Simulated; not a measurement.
# BSnSiH3ClF: results and run times by method

BSnSiH3ClF has 8 atoms, and is taken here as neutral and with spin multiplicity 1. A run at the CCSD(T)/def2-SVP level (105 basis functions) took 9.6 s, on 2 threads of an Intel Xeon 6975P-C (Granite Rapids).

Neighbour distances include: Sn–Cl 2.91 Å, Sn–Si 2.65 Å, Si–Cl 2.20 Å, B–Si 2.01 Å. Single points, run with an electronic-structure code. Settings: core potential. Hardware for each run: 2 threads of an Intel Xeon 6975P-C (Granite Rapids).
- MP2 (def2-TZVPP, 238 functions; 16 frozen orbitals): 7.2 s; energy −1088.76057 hartree, correlation energy −0.96229 hartree
- CCSD(T) (def2-SVP, 105 functions; 16 frozen orbitals): 9.6 s; energy −1088.03262 hartree, correlation energy −0.65477 hartree

No cost ratio is given, since the runs differ in settings.

Another geometry was used too. Neighbour distances include: Sn–Cl 2.57 Å, Sn–Si 2.60 Å, Si–Cl 2.32 Å, B–Si 1.96 Å. Single point, run with an electronic-structure code. Settings: def2-SVP (105 functions); no search from other starts; core potential. r²SCAN-D4 took 1.2 s on 2 threads of an Intel Xeon 6975P-C (Granite Rapids). Result: energy −1090.17795 hartree, HOMO–LUMO gap 3.22 eV.

The CCSD(T)/def2-SVP run was launched with `dft run input.yaml --threads 2 --pin off --max-ram 4350MiB --events-out events.jsonl --progress --plain --runs-dir runs`.

Each time is the wall time of a single run on a host shared with other jobs, which makes it rough. The times of the program are those of a development build of December 2026. Unless noted, its times include a search for a lower state from other starts. The results hold for the settings shown, and need not be converged.
